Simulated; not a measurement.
# C5H5GeNS at 3 levels of theory: results, times and hardware

C5H5GeNS (SMILES C#Cc1scn[c]1[GeH3]) has 13 atoms, and is taken here as neutral and with spin multiplicity 1. A run at the CCSD(T)/def2-SVP level (159 basis functions) needed 85 s, on 2 threads of an Arm Neoverse V2. Every run below took under five minutes.

Neighbour distances include: Ge–C 1.95 Å, C–S 1.72 to 1.74 Å, C–N 1.30 to 1.37 Å, C–C 1.21 to 1.41 Å. Single points, run with an electronic-structure code. Each one ran with 2 threads of an Arm Neoverse V2.

| Method | Basis | Energy (hartree) | Correlation energy (hartree) | Wall time | Notes |
| --- | --- | --- | --- | --- | --- |
| MP2 | def2-TZVPP (346 functions) | −2721.00769 | −1.40313 | 21 s | 20 frozen orbitals |
| CCSD(T) | def2-SVP (159 functions) | −2720.17589 | −1.25240 | 85 s | 20 frozen orbitals |

No ratio is drawn from the two times, since the runs differ in settings.

Another geometry was used too. Neighbour distances include: Ge–C 1.93 Å, C–S 1.73 to 1.74 Å, C–N 1.28 to 1.35 Å, C–C 1.20 to 1.40 Å. Single point, run with an electronic-structure code. Settings: def2-SVP (159 functions); no search from other starts. r²SCAN-D4 took 3.9 s on 2 threads of an Arm Neoverse V2. Result: energy −2722.65555 hartree, HOMO–LUMO gap 3.89 eV.

The CCSD(T)/def2-SVP run was launched with `dft run input.yaml --threads 2 --pin off --max-ram 5220MiB --events-out events.jsonl --progress --plain --runs-dir runs`.

Times are wall-clock times, each measured once on a shared host, where other jobs can slow it. The times of the program are those of a development build of December 2026. Unless noted, its times include a search for a lower state from other starts. The results hold for the settings shown, and need not be converged.
